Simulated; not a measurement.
# How long does CCSD(T) take for MgZn2?

MgZn2 has 3 atoms, and is taken here with a charge of +1 and with spin multiplicity 2. A run at the CCSD(T)/def2-TZVPP level (160 basis functions) needed 21 s, on 4 threads of an Arm Neoverse V1, building on an earlier run. Every run below took under a minute.

Neighbour distances: Mg–Zn 2.85 Å. Single points, run with an electronic-structure code. Settings: unrestricted; no search from other starts; started from an earlier run. Each run used 4 threads of an Arm Neoverse V1.

| Method | Basis | Energy (hartree) | Correlation energy (hartree) | Wall time | Notes |
| --- | --- | --- | --- | --- | --- |
| PBE | def2-TZVP (128 functions) | −3757.98510 | – | 1.8 s | also forces |
| revPBE | def2-TZVP (128 functions) | −3758.36480 | – | 1.8 s |  |
| r²SCAN | def2-TZVP (128 functions) | −3758.57170 | – | 4.2 s |  |
| PBE0 | def2-TZVP (128 functions) | −3758.03338 | – | 2.7 s |  |
| r²SCANh | def2-TZVP (128 functions) | −3758.53867 | – | 5.5 s |  |
| CCSD(T) | def2-TZVPP (160 functions) | −3756.11899 | −1.09895 | 21 s | 19 frozen orbitals |

No ratio to PBE/def2-TZVP is drawn for the higher levels, since the runs differ in settings. ⟨S²⟩ of the unrestricted determinant reaches 0.95, against 0.75 for a pure spin state.

The CCSD(T)/def2-TZVPP run was launched with `dft run in.yaml --threads 4 --pin off --events-out ev --progress --plain --max-ram 3916MiB`.

Each time is the wall time of a single run on a host shared with other jobs, which makes it rough. The program was a development build of December 2026, and later builds may differ in speed. The results hold for the settings shown, and need not be converged.
